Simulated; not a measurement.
CH3MgP at 2 levels of theory: results, times and hardware

CH3MgP (SMILES C#[P+][MgH2-]) has 6 atoms, and is taken here as neutral and with spin multiplicity 1. A run at the r²SCAN-D4/def2-SVP level (65 basis functions) took 1.1 s, on 2 threads of an Arm Neoverse V1.

Neighbour distances: Mg–P 2.98 Å, C–P 1.55 Å, Mg–H 1.62 to 1.63 Å, C–H 1.06 Å. Single points, computed with an electronic-structure code. Hardware for each run: 2 threads of an Arm Neoverse V1.

Method     Basis                    Energy (hartree)  Wall time  Notes
r²SCAN-D4  def2-SVP (65 functions)  −580.93602        1.1 s      no search from other starts
HF         STO-3G (26 functions)    −573.01075        0.08 s

No ratio is drawn from the two times, since the runs differ in settings.

The r²SCAN-D4/def2-SVP run was launched with:
    dft run input.yaml --threads 2 --pin off --max-ram 4350MiB --events-out events.jsonl --progress --plain --runs-dir runs

Each time is the wall time of a single run on a host shared with other jobs, which makes it rough. The program was a development build of December 2026, and later builds may differ in speed. Unless noted, its times include a search for a lower state from other starts. The results hold for the settings shown, and need not be converged.
